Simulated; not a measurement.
# Timings for CHBO: PBE, CCSD(T) and more

CHBO has 4 atoms, and is taken here as neutral and with spin multiplicity 1. A run at the CCSD(T)/def2-TZVPP level (107 basis functions) needed 3.0 s, on 2 threads of an Arm Neoverse V2. Every run below took under ten seconds.

Neighbour distances: B–O 1.21 Å, B–C 1.52 Å, C–H 1.10 Å. Single points, run with an electronic-structure code. Settings: def2-TZVPP (107 functions). Each run used 2 threads of an Arm Neoverse V2.
- PBE-D4: 0.55 s; energy −138.55100 hartree
- r²SCAN-D4: 1.4 s; energy −138.63851 hartree
- B3LYP-D4: 0.60 s; energy −138.73206 hartree
- PBE0-D4: 0.55 s; energy −138.55023 hartree, HOMO–LUMO gap 2.88 eV
- ωB97M-V: 2.1 s; energy −138.67826 hartree
- CCSD(T) (3 frozen orbitals): 3.0 s; energy −138.44112 hartree, correlation energy −0.48548 hartree

At the same numerical settings on the same kind of machine, ωB97M-V took about 1.5 times as long as r²SCAN-D4, and CCSD(T) about 2.1 times. No ratio to r²SCAN-D4 is drawn for B3LYP-D4 or PBE0-D4, because of a very short run.

The CCSD(T) run was launched with `dft run in.yaml --threads 2 --pin off --events-out ev --progress --plain --max-ram 4352MiB`.

Times are wall-clock times, each measured once on a shared host, where other jobs can slow it. The program was a development build of December 2026, and later builds may differ in speed. Unless noted, its times include a search for a lower state from other starts. Results belong to these settings; their convergence is not shown here.
